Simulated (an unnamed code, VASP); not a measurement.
# What r²SCAN cost for BePb2P2

The system is a crystal of composition BePb2P2. A relaxation of cell and atoms at the r²SCAN+rVV10 level (5 atoms, 6×6×6 k mesh) took 50 min in VASP, with 1 MPI rank on an AMD EPYC (Zen 5).

Starting cell: 5 atoms, space group I4/mmm, edges of 5.375 Å, angles of 116.4°, 116.4° and 96.4°, 23.01 Å³ per atom. Relaxation of cell and atoms, computed with VASP 6.6.1. Settings: plane waves to 600 eV with PAW (Be, P, Pb_d); a 6×6×6 k mesh; no spin polarisation. r²SCAN+rVV10 took 50 min with 1 MPI rank on an AMD EPYC (Zen 5). Result: relaxed volume 23.81 Å³/atom, no gap.

The time of r²SCAN+rVV10 includes a first step with PBE, which took 77 s.

Starting cell: 5 atoms, space group I4/mmm, edges of 7.754 Å, angles of 147.2°, 147.2° and 47.1°, 27.32 Å³ per atom. Relaxation of cell and atoms, computed with the unnamed code. Further output: fields on a grid. Settings: plane waves to 420 eV with PAW; a 6×6×6 k mesh; no spin polarisation; PBEsol. Result: relaxed volume 20.21 Å³/atom, no gap.

Each step of the r²SCAN+rVV10 run was launched with `mpirun -np 1 vasp_std > vasp.out`.

Each time is the wall time of a single run on a shared host, where other jobs can slow it. Results belong to these settings; their convergence is not shown here.
